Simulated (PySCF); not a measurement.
# The cost of calculations on C12H9F3

C12H9F3 (SMILES Cc1ccc2cccc(C(F)(F)F)c2c1) has 24 atoms, and is taken here as neutral and with spin multiplicity 1. An NMR calculation at the PBE0/6-31G* level (228 basis functions) needed 61 s in PySCF, on 1 thread of an Arm Neoverse V1. Every run below took under five minutes.

Neighbour distances: C–F 1.34 to 1.35 Å, C–C 1.36 to 1.50 Å, C–H 1.08 to 1.09 Å. NMR calculation, run with PySCF 2.14.0 (with in-house routines). Settings: 6-31G* (228 functions); density fitting. PBE0 took 61 s on 1 thread of an Arm Neoverse V1. Result: mean C shielding 80.7 ppm, mean H shielding 26.24 ppm, HOMO–LUMO gap 5.13 eV.

The geometry is the same as above. Single point, run with PySCF 2.14.0 (with in-house routines). Settings: 6-31G* (228 functions); density fitting. OPBE took 71 s on 1 thread of an Arm Neoverse V1. Result: energy −761.88926 hartree, HOMO–LUMO gap 3.47 eV, dipole 2.46 D.

Times are wall-clock times, each measured once on a shared host, where other jobs can slow it. The results hold for the settings shown, and need not be converged.
